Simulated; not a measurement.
# What PBE and HSE06 cost for W23InS48

The system is a supercell of composition W23InS48 with a charge of −1 per cell. A run at the HSE06 level (72 atoms, 1×1×1 shifted k mesh) finished in 47 s, on one NVIDIA H100 GPU and 4 threads of an AMD EPYC 7R13 (Zen 3), building on an earlier run. Every run below took under a minute.

Cell: 72 atoms, edges of 10.833, 10.833 and 12.165 Å, angles of 90°, 90° and 120°, 17.17 Å³ per atom. Single points with forces, run with an electronic-structure code. Settings: no spin polarisation. Each one ran with one NVIDIA H100 GPU and 4 threads of an AMD EPYC 7R13 (Zen 3).
- PBE (plane waves to 420 eV with PAW (an earlier set); 2×2×2 shifted mesh; started from an earlier run; also populations and analysis of states): 14 s; gap 0.27 eV, largest force 0.134 eV/Å
- r²SCAN (plane waves to 500 eV with PAW (an earlier set); 2×2×2 shifted mesh): 13 s; gap 0.31 eV, largest force 0.312 eV/Å
- HSE06 (plane waves to 420 eV with PAW (an earlier set); 1×1×1 shifted mesh; started from an earlier run; also populations and analysis of states): 47 s; largest force 0.540 eV/Å

No ratio to PBE is drawn for r²SCAN or HSE06, since the runs differ in settings. At one k point in this cell, the results of HSE06 may be off.

Times are wall-clock times, each measured once on a host shared with other jobs, which makes it rough. Other jobs may have used the GPU too. The times of the program are those of a development build of December 2026. Gaps lie between the cell's highest filled and lowest empty level on the k mesh. Results belong to these settings; their convergence is not shown here.
